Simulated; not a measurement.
# Timings for Si2SbH7: BLYP, CCSD(T) and more

Si2SbH7 (SMILES [SiH3][SbH][SiH3]) has 10 atoms, and is taken here as neutral and with spin multiplicity 1. A run at the CCSD(T)/def2-TZVPP level (232 basis functions) finished in 1.9 min, on 4 threads of an Arm Neoverse V1. Every run below took under five minutes.

Neighbour distances: Si–Sb 2.57 Å, Sb–H 1.71 Å, Si–H 1.49 Å. Single points, run with an electronic-structure code. Settings: core potential. Each one ran with 4 threads of an Arm Neoverse V1.

| Method | Basis | Energy (hartree) | Correlation energy (hartree) | HOMO–LUMO gap (eV) | Dipole (D) | Wall time | Notes |
| --- | --- | --- | --- | --- | --- | --- | --- |
| BLYP-D4 | def2-TZVPP (232 functions) | −823.40812 | – | 4.88 | – | 2.0 s |  |
| revPBE-D4 | def2-TZVPP (232 functions) | −823.41128 | – | 4.97 | – | 2.1 s |  |
| B97M-V | def2-TZVPP (232 functions) | −823.31167 | – | 5.23 | – | 10 s |  |
| r²SCAN-D4 | def2-TZVPP (232 functions) | −823.50184 | – | 5.43 | 0.08 | 4.6 s | also forces |
| HSE06-D4 | def2-TZVPP (232 functions) | −823.21062 | – | 5.86 | – | 3.3 s |  |
| PBE0-D4 | def2-TZVPP (232 functions) | −823.22700 | – | 6.60 | – | 3.1 s |  |
| r²SCAN0-D4 | def2-TZVPP (232 functions) | −823.46594 | – | 6.91 | – | 4.8 s |  |
| PBE-QIDH | def2-TZVPP (232 functions) | −822.84865 | – | – | – | 5.5 s | 14 frozen orbitals |
| MP2 | def2-QZVPP (432 functions) | −822.11871 | −0.87761 | – | – | 20 s | 14 frozen orbitals |
| RPA@PBE | def2-TZVPP (232 functions) | −822.21425 | −1.04538 | – | – | 5.0 s | 14 frozen orbitals |
| CCSD(T) | def2-TZVPP (232 functions) | −821.90416 | −0.68281 | – | – | 1.9 min | 14 frozen orbitals |

With matching settings and hardware, PBE-QIDH/def2-TZVPP took about 2.8 times as long as BLYP-D4/def2-TZVPP, RPA@PBE/def2-TZVPP about 2.5 times and CCSD(T)/def2-TZVPP about 56 times. No ratio to BLYP-D4/def2-TZVPP is drawn for r²SCAN-D4/def2-TZVPP or MP2/def2-QZVPP, since the runs differ in settings.

The CCSD(T)/def2-TZVPP run was launched with `dft run in.yaml --threads 4 --pin off --events-out ev --progress --plain --max-ram 10444MiB`.

Each time is the wall time of a single run on a host shared with other jobs, which makes it rough. The times of the program are those of a development build of December 2026. Unless noted, its times include a search for a lower state from other starts. Results belong to these settings; their convergence is not shown here.
